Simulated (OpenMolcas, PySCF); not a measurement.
# FeN3H6 at 2 levels of theory: results, times and hardware

FeN3H6 has 10 atoms, and is taken here as neutral and with spin multiplicity 6, which need not be its ground state. A run at the B3LYP-D3(BJ)/ma-def2-SVP level (119 basis functions) needed 70 s in PySCF, on 1 thread of an Arm Neoverse V1.

Neighbour distances: Fe–N 1.96 Å, N–H 1.02 Å. Single point, computed with PySCF 2.14.0 (with in-house routines). Settings: ma-def2-SVP (119 functions); unrestricted; density fitting. B3LYP-D3(BJ) took 70 s on 1 thread of an Arm Neoverse V1. Result: energy −1431.36798 hartree, dipole 0.14 D.

Another geometry was used too. Neighbour distances: Fe–N 1.97 to 1.98 Å, N–H 1.01 Å. Single point, run with OpenMolcas 26.06. Settings: ANO-RCC-MB (39 functions); restricted open-shell; DKH2; HF. Result: energy −1437.98950 hartree, dipole 6.78 D.

Each time is the wall time of a single run on a host shared with other jobs, which makes it rough. The results hold for the settings shown, and need not be converged.
